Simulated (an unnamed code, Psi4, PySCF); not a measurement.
# How long does CCSD(T) take for CHNS?

CHNS (SMILES N=C=S) has 4 atoms, and is taken here as neutral and with spin multiplicity 1. A run at the CCSD(T)/cc-pV(Q+d)Z level (204 basis functions) finished in 24 s in the unnamed code, on one NVIDIA H100 GPU and 2 threads of an AMD EPYC 7R13 (Zen 3).

Neighbour distances: C–S 1.56 Å, C–N 1.20 Å, N–H 1.00 Å. Single points, run with the unnamed code.

| Method | Basis | Energy (hartree) | Correlation energy (hartree) | HOMO–LUMO gap (eV) | Dipole (D) | Wall time | Hardware | Notes |
| --- | --- | --- | --- | --- | --- | --- | --- | --- |
| LDA | def2-TZVPP (118 functions) | −489.53251 | – | 4.41 | – | 0.77 s | 2 threads, AMD EPYC 7R13 (Zen 3) |  |
| revPBE-D4 | def2-TZVPP (118 functions) | −491.60859 | – | 4.44 | – | 0.91 s | 2 threads, AMD EPYC 7R13 (Zen 3) |  |
| B97M-V | def2-TZVPP (118 functions) | −491.58184 | – | 4.94 | – | 4.0 s | 2 threads, AMD EPYC 7R13 (Zen 3) |  |
| r²SCAN-D4 | def2-TZVPP (118 functions) | −491.61419 | – | 4.87 | 1.97 | 2.7 s | 2 threads, AMD EPYC 7R13 (Zen 3) | also forces |
| HF | def2-TZVP (105 functions) | −490.46107 | – | 12.70 | – | 2.5 s | 1 thread, Arm Neoverse V1 |  |
| BHLYP-D4 | def2-TZVPP (118 functions) | −491.62906 | – | 8.50 | – | 2.1 s | 2 threads, AMD EPYC 7R13 (Zen 3) |  |
| HSE06-D4 | def2-TZVPP (118 functions) | −491.43017 | – | 5.71 | – | 2.0 s | 2 threads, AMD EPYC 7R13 (Zen 3) |  |
| PBE0-D4 | def2-TZVPP (118 functions) | −491.44200 | – | 6.48 | – | 1.6 s | 2 threads, AMD EPYC 7R13 (Zen 3) |  |
| B2PLYP | def2-TZVPP (118 functions) | −491.49297 | – | – | – | 3.2 s | 2 threads, AMD EPYC 7R13 (Zen 3) | 7 frozen orbitals |
| MP2 | def2-TZVP (105 functions) | −490.97609 | −0.51503 | – | – | 3.3 s | 1 thread, Arm Neoverse V1 | 7 frozen orbitals |
| RPA@PBE | def2-TZVPP (118 functions) | −491.24622 | −0.81947 | – | – | 3.4 s | 2 threads, AMD EPYC 7R13 (Zen 3) | 7 frozen orbitals |
| CCSD(T) | def2-TZVPP (118 functions) | −491.02362 | −0.56152 | – | – | 8.1 s | 2 threads, AMD EPYC 7R13 (Zen 3) | 7 frozen orbitals |
| CCSD(T) | cc-pV(Q+d)Z (204 functions) | −491.07247 | −0.59692 | – | – | 24 s | 1 × NVIDIA H100 + 2 threads, AMD EPYC 7R13 (Zen 3) | 7 frozen orbitals |
| CCSDT | STO-3G (20 functions) | −485.02622 | −0.19765 | – | – | 0.57 s | 1 thread, Arm Neoverse V1 | 7 frozen orbitals |
| CCSDT(Q) | STO-3G (20 functions) | −485.02674 | −0.19817 | – | – | 0.87 s | 1 thread, Arm Neoverse V1 | 7 frozen orbitals |
| CCSDTQ | STO-3G (20 functions) | −485.02676 | −0.19819 | – | – | 12 s | 1 thread, Arm Neoverse V1 | 7 frozen orbitals |
| full CI | STO-3G (20 functions) | −485.02673 | – | – | – | 4.8 s | 1 thread, Arm Neoverse V1 | 7 frozen orbitals |

At the same numerical settings on the same kind of machine, MP2/def2-TZVP took about 1.3 times as long as HF/def2-TZVP. No ratio to HF/def2-TZVP is drawn for the other higher levels, since the runs differ in hardware or settings. A busy host probably lengthened several of these runs.

Neighbour distances at the start: C–S 1.57 Å, C–N 1.20 Å, N–H 1.00 Å. Geometry optimisations, computed with the unnamed code. Settings: cc-pV(T+d)Z (113 functions).

| Method | Energy (hartree) | Correlation energy (hartree) | Dipole (D) | Wall time | Hardware | Notes |
| --- | --- | --- | --- | --- | --- | --- |
| PBE | −491.41770 | – | 1.88 | 4.0 s | 4 threads, AMD EPYC 7R43 (Zen 3) |  |
| r²SCAN | −491.61626 | – | 1.92 | 3.8 s | 4 threads, AMD EPYC 9R45 (Zen 5) |  |
| PBE0 | −491.44237 | – | 2.02 | 2.6 s | 4 threads, AMD EPYC 9R45 (Zen 5) |  |
| B2PLYP | −491.49611 | – | – | 14 s | 4 threads, Arm Neoverse V1 | 7 frozen orbitals |
| MP2 | −490.98696 | −0.52297 | – | 7.7 s | 4 threads, Arm Neoverse V1 | 7 frozen orbitals |
| CCSD(T) | −491.02799 | −0.56389 | – | 2.3 min | 8 threads, Arm Neoverse V1 | 7 frozen orbitals |

No ratio to PBE is drawn for the higher levels, since the runs differ in hardware or settings. Some correlated runs don't start from the lowest Hartree–Fock determinant.

Neighbour distances: C–S 1.56 Å, C–N 1.20 Å, N–H 1.00 Å. Single points, run with Psi4 1.11. Settings: def2-TZVP (105 functions).

| Method | Energy (hartree) | Correlation energy (hartree) | HOMO–LUMO gap (eV) | Dipole (D) | Hardware | Notes |
| --- | --- | --- | --- | --- | --- | --- |
| PBE | −491.41482 | – | 4.42 | 1.93 | 1 thread, Intel Xeon Platinum 8581C (Emerald Rapids) |  |
| r²SCAN | −491.61263 | – | 4.87 | 1.99 | 1 thread, Intel Xeon Platinum 8581C (Emerald Rapids) | also forces |
| HF | −490.46107 | – | 12.70 | 2.22 | 1 thread, AMD EPYC 7R43 (Zen 3) |  |
| HSE06 | −491.46538 | – | 5.70 | 2.00 | 1 thread, Intel Xeon Platinum 8375C (Ice Lake) |  |
| DSD-PBEP86 | −491.22327 | – | – | – | 1 thread, Intel Xeon Platinum 8375C (Ice Lake) | 7 frozen orbitals; density fitting for correlation |
| MP2 | −490.97609 | −0.51503 | – | – | 1 thread, AMD EPYC 7R43 (Zen 3) | 7 frozen orbitals |
| MP3 | −490.98474 | −0.52367 | – | – | 1 thread, Intel Xeon Platinum 8375C (Ice Lake) | 7 frozen orbitals |
| CCSD | −490.98676 | −0.52569 | – | – | 1 thread, AMD EPYC 7R43 (Zen 3) | 7 frozen orbitals |

MP2 gives 98 % of the correlation energy of CCSD.

The geometry is the same as just above. Single points, computed with PySCF 2.14.0. Settings: STO-6G (20 functions). Each one ran with 1 thread of an Arm Neoverse V1.

| Method | Energy (hartree) | Correlation energy (hartree) | HOMO–LUMO gap (eV) | Dipole (D) | Notes |
| --- | --- | --- | --- | --- | --- |
| PBE | −489.63603 | – | 4.69 | 1.36 |  |
| r²SCAN | −489.87638 | – | 5.08 | 1.42 |  |
| PBE0 | −489.68254 | – | 6.83 | 1.50 |  |
| B2PLYP | −489.61345 | – | – | – | 7 frozen orbitals |
| MP2 | −488.89999 | −0.18052 | – | – | 7 frozen orbitals |
| CISD | −488.89265 | −0.17318 | – | – | 7 frozen orbitals |
| CCSD(T) | −488.91902 | −0.19955 | – | – | 7 frozen orbitals |
| CCSDTQ | −488.92021 | −0.20074 | – | – | 7 frozen orbitals |

CCSDTQ lies 1.19 millihartree below CCSD(T).

The CCSD(T)/cc-pV(Q+d)Z run was launched with `dft run in.yaml --threads 2 --pin off --events-out ev --progress --plain --max-ram 32768MiB --backend cuda --devices 0, --max-vram 18GiB`.

Times are wall-clock times, each measured once on a host shared with other jobs, which makes it rough. Other jobs may have used the GPU too. The unnamed code was a development build of December 2026, and later builds may differ in speed. Unless noted, its times include a search for a lower state from other starts. The results hold for the settings shown, and need not be converged.
